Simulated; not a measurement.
# What BLYP and r²SCANh cost for BH2OCl

BH2OCl has 5 atoms, and is taken here as neutral and with spin multiplicity 1. A geometry optimisation at the r²SCANh-D4/6-31G* level (53 basis functions) needed 18 s, on 1 thread of an Arm Neoverse V1. Every run below took under a minute.

Neighbour distances at the start: B–Cl 1.74 Å, O–H 0.97 to 0.98 Å. No bond of normal length joins BCl and H2O, which come within 2.39 Å. Geometry optimisation, computed with an electronic-structure code. Settings: 6-31G* (53 functions). r²SCANh-D4 took 18 s on 1 thread of an Arm Neoverse V1. Result: energy −561.28008 hartree, dipole 1.76 D.

Neighbour distances at the start: B–Cl 1.75 Å, O–H 0.98 to 0.99 Å. No bond of normal length joins BCl and H2O, which come within 2.39 Å. Geometry optimisation, run with an electronic-structure code. Settings: def2-SVP (56 functions). BLYP took 10 s on 1 thread of an AMD EPYC 7R43 (Zen 3). Result: energy −561.15248 hartree, dipole 1.19 D.

The r²SCANh-D4/6-31G* run was launched with `dft run input.yaml --threads 1 --pin off --max-ram 2048MiB --backend cpu --events-out ev --progress --plain --runs-dir out`.

Times are wall-clock times, each measured once on a host shared with other jobs, which makes it rough. The times of the program are those of a development build of December 2026. Unless noted, its times include a search for a lower state from other starts. The results hold for the settings shown, and need not be converged.
